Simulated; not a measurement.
# How long does RPA@PBE take for Zr2F8?

Zr2F8 has 10 atoms, and is taken here as neutral and with spin multiplicity 1. A run at the RPA@PBE/def2-TZVP level (328 basis functions) needed 12 s, on 4 threads of an Intel Xeon Platinum 8581C (Emerald Rapids), building on an earlier run. Every run below took under a minute.

Neighbour distances: Zr–Zr 3.56 Å, Zr–F 1.90 to 2.15 Å. Single points, run with an electronic-structure code. Settings: no search from other starts. Each one ran with 4 threads of an Intel Xeon Platinum 8581C (Emerald Rapids).

| Method | Basis | Energy (hartree) | Correlation energy (hartree) | HOMO–LUMO gap (eV) | Dipole (D) | Wall time | Notes |
| --- | --- | --- | --- | --- | --- | --- | --- |
| PBE-D4 | def2-TZVP (328 functions) | −893.23840 | – | 7.23 | – | 2.9 s | core potential; started from an earlier run |
| r²SCAN-D4 | def2-TZVP (328 functions) | −893.68662 | – | 7.85 | 0.16 | 6.0 s | core potential; started from an earlier run; also forces |
| HF | STO-3G (94 functions) | −7791.67107 | – | 18.23 | – | 0.90 s |  |
| LC-ωPBE | def2-TZVP (328 functions) | −893.54520 | – | 15.41 | – | 4.0 s | core potential; started from an earlier run |
| PBE0-D4 | def2-TZVP (328 functions) | −893.15631 | – | 10.09 | – | 6.0 s | core potential; started from an earlier run |
| ωB97M-V | def2-TZVP (328 functions) | −893.59796 | – | 14.49 | – | 14 s | core potential; started from an earlier run |
| MP2 | def2-TZVP (328 functions) | −892.28624 | −2.63554 | – | – | 8.0 s | 8 frozen orbitals; core potential; started from an earlier run |
| RPA@PBE | def2-TZVP (328 functions) | −893.32152 | −3.86667 | – | – | 12 s | 8 frozen orbitals; core potential; started from an earlier run |

No ratio to PBE-D4/def2-TZVP is drawn for the higher levels, because of different settings or a start from an earlier run.

The RPA@PBE/def2-TZVP run was launched with `dft run in.yaml --threads 4 --pin off --events-out ev --progress --plain --max-ram 4787MiB`.

Times are wall-clock times, each measured once on a host shared with other jobs, which makes it rough. The program was a development build of December 2026, and later builds may differ in speed. The results hold for the settings shown, and need not be converged.
